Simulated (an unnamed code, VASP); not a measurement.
ReTe at 2 levels of theory: results, times and hardware

The system is a crystal of composition ReTe. A relaxation of cell and atoms at the r²SCAN level (2 atoms, 12×12×12 k mesh) took 5.1 min in VASP, with 1 MPI rank on an Intel Xeon Platinum 8488C (Sapphire Rapids).

Starting cell: 2 atoms, space group F-43m, edges of 4.194 Å, angles of 60°, 26.08 Å³ per atom. Relaxation of cell and atoms, run with VASP 6.6.1. Settings: plane waves to 660 eV with PAW (Re, Te); a 12×12×12 k mesh; no spin polarisation. r²SCAN took 5.1 min with 1 MPI rank on an Intel Xeon Platinum 8488C (Sapphire Rapids). Result: relaxed volume 26.11 Å³/atom, no gap.

The time of r²SCAN includes a first relaxation with PBE, which took 60 s.

Starting cell: 2 atoms, space group F-43m, edges of 4.330 Å, angles of 60°, 28.70 Å³ per atom. Relaxation of cell and atoms, computed with the unnamed code. Settings: plane waves to 420 eV with PAW; a 6×6×6 k mesh; no spin polarisation; PBEsol. Result: relaxed volume 25.62 Å³/atom, no gap.

Each step of the r²SCAN run was launched with:
    mpirun -np 1 vasp_std > vasp.out

Times are wall-clock times, each measured once on a shared host, where other jobs can slow it. Results belong to these settings; their convergence is not shown here.
